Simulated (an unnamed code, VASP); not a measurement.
# CsBS2 at 2 levels of theory: results, times and hardware

The system is a crystal of composition CsBS2. A relaxation of cell and atoms at the r²SCAN+rVV10 level (8 atoms, 12×12×2 k mesh) needed 52 s in the unnamed code, on 4 threads of an Arm Neoverse V1.

Starting cell: 8 atoms, space group P6_3/mmc, edges of 3.345, 3.345 and 15.359 Å, angles of 90°, 90° and 120°, 18.61 Å³ per atom. Relaxation of cell and atoms, computed with the unnamed code. Further output: fields on a grid. Settings: plane waves to 500 eV with PAW; a 12×12×2 k mesh; no spin polarisation. r²SCAN+rVV10 took 52 s on 4 threads of an Arm Neoverse V1. Result: relaxed volume 19.20 Å³/atom, gap 0.93 eV.

The cell is the same as at the start above. Single point with forces and stress, run with VASP 6.6.1. Settings: plane waves to 500 eV with PAW (B, Cs_sv, S); a 6×6×2 k mesh; no spin polarisation; PBEsol, with 1 MPI rank on an AMD EPYC (Zen 5). Result: gap 0.68 eV, pressure 0.3 GPa, largest force 0.019 eV/Å.

The r²SCAN+rVV10 run was launched with `dft run input.yaml --threads 4 --pin off --max-ram 4608MiB --backend cpu --events-out ev --progress --plain --runs-dir out`.

Times are wall-clock times, each measured once on a shared host, where other jobs can slow it. The times of the unnamed code are those of a development build of December 2026. Gaps are read on the k mesh, which can miss the band edges. Results belong to these settings; their convergence is not shown here.
